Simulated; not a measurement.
Si2NH5BrF at 11 levels of theory: results, times and hardware

Si2NH5BrF (SMILES N[Si](F)([SiH3])Br) has 10 atoms, and is taken here as neutral and with spin multiplicity 1. A run at the CCSD(T)/def2-TZVPP level (264 basis functions) took 6.1 min, on 4 threads of an Arm Neoverse V2.

Neighbour distances include: Si–Br 2.24 Å, Si–Si 2.33 Å, Si–F 1.60 Å, Si–N 1.70 Å. Single points, run with an electronic-structure code. Hardware for each run: 4 threads of an Arm Neoverse V2.

Method        Basis                       Energy (hartree)  Correlation energy (hartree)  HOMO–LUMO gap (eV)  Dipole (D)  Wall time  Notes
LDA           def2-TZVPP (264 functions)  −3303.99801       –                             5.43                –           1.8 s
revPBE-D4     def2-TZVPP (264 functions)  −3310.60853       –                             5.50                –           2.8 s
B97M-V        def2-TZVPP (264 functions)  −3310.32963       –                             5.98                –           13 s
r²SCAN-D4     def2-TZVPP (264 functions)  −3310.84967       –                             6.05                2.44        7.0 s      also forces
CAM-B3LYP-D4  def2-TZVPP (264 functions)  −3311.08562       –                             10.10               –           5.5 s
HSE06-D4      def2-TZVPP (264 functions)  −3310.27492       –                             6.90                –           5.5 s
PBE0-D4       def2-TZVPP (264 functions)  −3310.29114       –                             7.67                –           5.5 s
B2PLYP        def2-TZVPP (264 functions)  −3310.26373       –                             –                   –           8.5 s      21 frozen orbitals
MP2           def2-QZVPP (493 functions)  −3308.76364       −1.35721                      –                   –           34 s       21 frozen orbitals
RPA@PBE       def2-TZVPP (264 functions)  −3308.82933       −1.57076                      –                   –           8.0 s      21 frozen orbitals
CCSD(T)       def2-TZVPP (264 functions)  −3308.38591       −1.05477                      –                   –           6.1 min    21 frozen orbitals

At the same numerical settings on the same kind of machine, B2PLYP/def2-TZVPP took about 4.8 times as long as LDA/def2-TZVPP, RPA@PBE/def2-TZVPP about 4.6 times and CCSD(T)/def2-TZVPP about 210 times. No ratio to LDA/def2-TZVPP is drawn for r²SCAN-D4/def2-TZVPP or MP2/def2-QZVPP, since the runs differ in settings.

The CCSD(T)/def2-TZVPP run was launched with:
    dft run in.yaml --threads 4 --pin off --events-out ev --progress --plain --max-ram 10444MiB

Each time is the wall time of a single run on a host shared with other jobs, which makes it rough. The program was a development build of December 2026, and later builds may differ in speed. Unless noted, its times include a search for a lower state from other starts. Results belong to these settings; their convergence is not shown here.
